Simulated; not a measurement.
Timings for CH9B2InOSi: BLYP, CCSD(T) and more

CH9B2InOSi has 15 atoms, and is taken here as neutral and with spin multiplicity 1. A run at the CCSD(T)/def2-TZVPP level (342 basis functions) took 12 s, on one NVIDIA H100 GPU and 2 threads of an AMD EPYC 7R13 (Zen 3). Every run below took under a minute.

Neighbour distances include: In–Si 2.57 Å, In–O 2.60 Å, Si–C 1.92 Å, C–O 1.45 Å. Single points, computed with an electronic-structure code. Settings: def2-TZVPP (342 functions); core potential. Hardware for each run: one NVIDIA H100 GPU and 2 threads of an AMD EPYC 7R13 (Zen 3).

Method      Energy (hartree)  Correlation energy (hartree)  HOMO–LUMO gap (eV)  Dipole (D)  Wall time  Notes
BLYP-D4     −648.00680        –                             2.82                –           8.0 s
revPBE-D4   −648.06862        –                             2.88                –           11 s
B97M-V      −648.03678        –                             3.26                –           4.3 s
r²SCAN-D4   −648.04724        –                             3.35                1.64        6.0 s      also forces
HSE06-D4    −647.76125        –                             4.01                –           4.8 s
PBE0-D4     −647.78045        –                             4.78                –           3.6 s
r²SCANh-D4  −648.02568        –                             4.06                –           5.5 s
PBE-QIDH    −647.45426        –                             –                   –           3.7 s      13 frozen orbitals
RPA@PBE     −647.15762        −1.71835                      –                   –           4.5 s      13 frozen orbitals
CCSD(T)     −646.64713        −1.12325                      –                   –           12 s       13 frozen orbitals

No ratio to BLYP-D4 is drawn for the higher levels, because of different settings or a GPU on a shared host. A busy host probably lengthened the run of revPBE-D4.

The CCSD(T) run was launched with:
    dft run in.yaml --threads 2 --pin off --events-out ev --progress --plain --max-ram 22528MiB --backend cuda --devices 0, --max-vram 18GiB

Times are wall-clock times, each measured once on a shared host, where other jobs can slow it. Other jobs may have used the GPU too. The program was a development build of December 2026, and later builds may differ in speed. Unless noted, its times include a search for a lower state from other starts. The results hold for the settings shown, and need not be converged.
